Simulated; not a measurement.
# Timings for CF3: PBE, CCSD(T) and more

CF3 has 4 atoms, and is taken here with a charge of +1 and with spin multiplicity 1. A run at the CCSD(T)/def2-TZVPP level (124 basis functions) needed 16 s, on 2 threads of an Arm Neoverse V1.

Neighbour distances: F–F 1.38 Å, C–F 1.16 Å. No bond of normal length joins F2 and CF, which come within 2.16 Å. Single points, computed with an electronic-structure code. Settings: def2-TZVPP (124 functions). Hardware for each run: 2 threads of an Arm Neoverse V1.
- PBE-D4: 0.90 s; energy −336.79425 hartree
- r²SCAN-D4: 1.8 s; energy −336.96102 hartree
- B3LYP-D4: 0.95 s; energy −337.10563 hartree
- PBE0-D4: 1.0 s; energy −336.77150 hartree, HOMO–LUMO gap 6.14 eV
- ωB97M-V: 3.2 s; energy −337.03300 hartree
- CCSD(T) (4 frozen orbitals): 16 s; energy −336.58806 hartree, correlation energy −0.91488 hartree

At the same numerical settings on the same kind of machine, ωB97M-V took about 1.8 times as long as r²SCAN-D4, and CCSD(T) about 8.6 times. No ratio to r²SCAN-D4 is drawn for B3LYP-D4, because of a very short run.

The CCSD(T) run was launched with `dft run in.yaml --threads 2 --pin off --events-out ev --progress --plain --max-ram 4352MiB`.

Times are wall-clock times, each measured once on a host shared with other jobs, which makes it rough. The times of the program are those of a development build of December 2026. Unless noted, its times include a search for a lower state from other starts. The results hold for the settings shown, and need not be converged.
